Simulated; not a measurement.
# Timings for CH4BrNaSi2: HF and r²SCAN

CH4BrNaSi2 has 9 atoms, and is taken here as neutral and with spin multiplicity 1. A run at the r²SCAN-D4/def2-SVP level (117 basis functions) finished in 2.6 s, on 2 threads of an Arm Neoverse V2.

Neighbour distances include: Na–Br 2.54 Å, Na–Si 2.78 to 3.13 Å, Si–C 1.77 to 1.86 Å, Na–C 2.45 Å. No bond of normal length joins CH2BrNaSi2, H and H, which come within 0.80 Å. Single points, run with an electronic-structure code. Each one ran with 2 threads of an Arm Neoverse V2.
- r²SCAN-D4 (def2-SVP, 117 functions; no search from other starts): 2.6 s; energy −3355.17597 hartree
- HF (STO-3G, 54 functions): 0.24 s; energy −3315.31367 hartree

No ratio is drawn from the two times, since the runs differ in settings.

The r²SCAN-D4/def2-SVP run was launched with `dft run input.yaml --threads 2 --pin off --max-ram 4350MiB --events-out events.jsonl --progress --plain --runs-dir runs`.

Times are wall-clock times, each measured once on a shared host, where other jobs can slow it. The times of the program are those of a development build of December 2026. Unless noted, its times include a search for a lower state from other starts. Results belong to these settings; their convergence is not shown here.
